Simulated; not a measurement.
# The cost of calculations on C3H5AlF2

C3H5AlF2 (SMILES [CH3][Al]1[CH2][C]1(F)F) has 11 atoms, and is taken here as neutral and with spin multiplicity 1. A run at the CCSD(T)/def2-TZVPP level (267 basis functions) finished in 5.0 min, on 4 threads of an Arm Neoverse V1. Every run below took under ten minutes.

Neighbour distances: Al–C 1.93 to 1.94 Å, C–F 1.36 to 1.37 Å, C–C 1.55 Å, C–H 1.09 Å. Single points, run with an electronic-structure code. Each run used 4 threads of an Arm Neoverse V1.

| Method | Basis | Energy (hartree) | Correlation energy (hartree) | HOMO–LUMO gap (eV) | Dipole (D) | Wall time | Notes |
| --- | --- | --- | --- | --- | --- | --- | --- |
| PBE-D4 | def2-TZVPP (267 functions) | −559.05356 | – | 2.92 | 3.82 | 3.4 s | also forces |
| r²SCAN-D4 | def2-TZVPP (267 functions) | −559.34892 | – | 3.42 | 4.01 | 6.0 s | also forces |
| B3LYP-D4 | def2-TZVPP (267 functions) | −559.56328 | – | 4.54 | 4.19 | 6.0 s | also forces |
| PBE0-D4 | def2-TZVPP (267 functions) | −559.08472 | – | 4.94 | – | 3.4 s |  |
| ωB97X-V | def2-TZVPP (267 functions) | −559.38421 | – | 9.21 | – | 9.5 s |  |
| B2PLYP | def2-TZVPP (267 functions) | −559.19246 | – | – | – | 7.0 s | 10 frozen orbitals |
| MP2 | def2-QZVPP (505 functions) | −558.55929 | −1.16130 | – | – | 27 s | 10 frozen orbitals |
| CCSD(T) | def2-TZVPP (267 functions) | −558.52584 | −1.14878 | – | – | 5.0 min | 10 frozen orbitals |

At the same numerical settings on the same kind of machine, r²SCAN-D4/def2-TZVPP took about 1.8 times as long as PBE-D4/def2-TZVPP, and B3LYP-D4/def2-TZVPP about 1.8 times. No ratio to PBE-D4/def2-TZVPP is drawn for the other higher levels, since the runs differ in settings.

The CCSD(T)/def2-TZVPP run was launched with `dft run in.yaml --threads 4 --pin off --events-out ev --progress --plain --max-ram 10444MiB`.

Each time is the wall time of a single run on a shared host, where other jobs can slow it. The times of the program are those of a development build of December 2026. Unless noted, its times include a search for a lower state from other starts. The results hold for the settings shown, and need not be converged.
